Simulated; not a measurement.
# The cost of calculations on C2H6O4

C2H6O4 (SMILES OCOC(O)O) has 12 atoms, and is taken here as neutral and with spin multiplicity 1. A run at the r²SCAN-D4/def2-SVP level (114 basis functions) finished in 3.6 s, on 2 threads of an Intel Xeon at 2.5 GHz (Skylake/Cascade Lake). Every run below took under ten seconds.

Neighbour distances: C–O 1.37 to 1.41 Å, O–H 0.97 Å, C–H 1.10 Å. Single points, computed with an electronic-structure code. Each one ran with 2 threads of an Intel Xeon at 2.5 GHz (Skylake/Cascade Lake).

| Method | Basis | Energy (hartree) | Wall time | Notes |
| --- | --- | --- | --- | --- |
| r²SCAN-D4 | def2-SVP (114 functions) | −380.22548 | 3.6 s | no search from other starts |
| HF | STO-3G (36 functions) | −373.64595 | 0.60 s |  |

No ratio is drawn from the two times, since the runs differ in settings.

The r²SCAN-D4/def2-SVP run was launched with `dft run input.yaml --threads 2 --pin off --max-ram 4350MiB --events-out events.jsonl --progress --plain --runs-dir runs`.

Each time is the wall time of a single run on a host shared with other jobs, which makes it rough. The times of the program are those of a development build of December 2026. Unless noted, its times include a search for a lower state from other starts. Results belong to these settings; their convergence is not shown here.
